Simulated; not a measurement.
# C5H15GeNSi at 11 levels of theory: results, times and hardware

C5H15GeNSi (SMILES C=C[N]([GeH3])[Si](C)(C)C) has 23 atoms, and is taken here as neutral and with spin multiplicity 1. A run at the CCSD(T)/def2-TZVPP level (486 basis functions) finished in 67 s, on one NVIDIA H100 GPU and 4 threads of an AMD EPYC 7R13 (Zen 3).

Neighbour distances include: Ge–N 1.85 Å, Si–N 1.76 Å, Si–C 1.87 Å, C–N 1.39 Å. Single points, run with an electronic-structure code. Each run used one NVIDIA H100 GPU and 4 threads of an AMD EPYC 7R13 (Zen 3).

| Method | Basis | Energy (hartree) | Correlation energy (hartree) | HOMO–LUMO gap (eV) | Dipole (D) | Wall time | Notes |
| --- | --- | --- | --- | --- | --- | --- | --- |
| LDA | def2-TZVPP (486 functions) | −2614.29201 | – | 4.64 | – | 3.1 s |  |
| revPBE-D4 | def2-TZVPP (486 functions) | −2620.71524 | – | 4.76 | – | 3.3 s |  |
| B97M-V | def2-TZVPP (486 functions) | −2620.50607 | – | 5.14 | – | 6.0 s |  |
| r²SCAN-D4 | def2-TZVPP (486 functions) | −2620.77809 | – | 5.14 | 1.48 | 4.7 s | also forces |
| CAM-B3LYP-D4 | def2-TZVPP (486 functions) | −2620.96404 | – | 8.77 | – | 3.2 s |  |
| HSE06-D4 | def2-TZVPP (486 functions) | −2620.25870 | – | 5.91 | – | 5.5 s |  |
| PBE0-D4 | def2-TZVPP (486 functions) | −2620.28193 | – | 6.67 | – | 4.2 s |  |
| B2PLYP | def2-TZVPP (486 functions) | −2620.23370 | – | – | – | 3.9 s | 20 frozen orbitals |
| MP2 | def2-QZVPP (951 functions) | −2618.83879 | −1.80300 | – | – | 9.5 s | 20 frozen orbitals |
| RPA@PBE | def2-TZVPP (486 functions) | −2619.30504 | −2.43669 | – | – | 4.9 s | 20 frozen orbitals |
| CCSD(T) | def2-TZVPP (486 functions) | −2618.57457 | −1.60192 | – | – | 67 s | 20 frozen orbitals |

No ratio to LDA/def2-TZVPP is drawn for the higher levels, because of different settings or a GPU on a shared host.

The CCSD(T)/def2-TZVPP run was launched with `dft run in.yaml --threads 4 --pin off --events-out ev --progress --plain --max-ram 46080MiB --backend cuda --devices 0, --max-vram 37GiB`.

Times are wall-clock times, each measured once on a shared host, where other jobs can slow it. Other jobs may have used the GPU too. The program was a development build of December 2026, and later builds may differ in speed. Unless noted, its times include a search for a lower state from other starts. Results belong to these settings; their convergence is not shown here.
